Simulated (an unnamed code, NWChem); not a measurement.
# How long does B3LYP take for C5H3?

C5H3 (SMILES [C-]#CCC#C) has 8 atoms, and is taken here with a charge of −1 and with spin multiplicity 1. A run at the B3LYP/6-31G* level (81 basis functions) needed 56 s in NWChem, on 1 thread of an Intel Xeon 6975P-C (Granite Rapids).

Neighbour distances: C–C 1.20 to 1.51 Å, C–H 1.05 to 1.11 Å. Single points with forces, computed with NWChem 7.3.0.

| Method | Basis | Energy (hartree) | HOMO–LUMO gap (eV) | Wall time | Hardware | Notes |
| --- | --- | --- | --- | --- | --- | --- |
| PBE | 6-31G** (85 functions) | −191.88328 | 3.19 | 76 s | 1 thread, Intel Xeon 6975P-C (Granite Rapids) |  |
| HF | 3-21G (51 functions) | −189.82567 | 12.82 | 2.2 s | 1 thread, Intel Xeon 6975P-C (Granite Rapids) |  |
| B3LYP | 6-31G* (81 functions) | −192.14376 | 5.23 | 56 s | 1 thread, Intel Xeon 6975P-C (Granite Rapids) | Cartesian functions |
| ωB97X | def2-TZVP (173 functions) | −192.18330 | 10.37 | 11 min | 1 thread, Intel Xeon Platinum 8559C (Emerald Rapids) |  |

No ratio to PBE/6-31G** is drawn for B3LYP/6-31G* or ωB97X/def2-TZVP, since the runs differ in hardware or settings. The highest filled level lies above zero in at least one run, where the extra charge is then held only by the finite basis.

Neighbour distances: C–C 1.20 to 1.51 Å, C–H 1.05 to 1.11 Å. Single point, computed with the unnamed code. Settings: def2-SVPD (124 functions); no search from other starts. r²SCAN-D4 result: energy −191.91060 hartree.

The B3LYP/6-31G* run was launched with `nwchem input.nw > input.out`.

Each time is the wall time of a single run on a shared host, where other jobs can slow it. The unnamed code was a development build of December 2026. Results belong to these settings; their convergence is not shown here.
